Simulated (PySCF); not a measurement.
The cost of calculations on C5H14AlP

C5H14AlP (SMILES C[P+](C)([AlH3-])C1CC1) has 21 atoms, and is taken here as neutral and with spin multiplicity 1. An NMR calculation at the PBE0/pcSseg-1 level (203 basis functions) finished in 37 s in PySCF, on 1 thread of an Arm Neoverse V2. Every run below took under a minute.

Neighbour distances include: Al–P 2.46 Å, C–P 1.81 to 1.83 Å, C–C 1.49 to 1.51 Å, Al–H 1.61 Å. NMR calculations, run with PySCF 2.14.0 (with in-house routines). Settings: pcSseg-1 (203 functions); density fitting. Hardware for each run: 1 thread of an Arm Neoverse V2.

Method  Mean C shielding (ppm)  Mean H shielding (ppm)  HOMO–LUMO gap (eV)  Wall time  Notes
KT3     172.9                   29.77                   5.96                43 s
PBE0    176.4                   29.65                   8.33                37 s       continuum solvent, dimethylsulfoxide; also field gradients

No cost ratio is given, since the runs differ in settings.

Each time is the wall time of a single run on a shared host, where other jobs can slow it. Results belong to these settings; their convergence is not shown here.
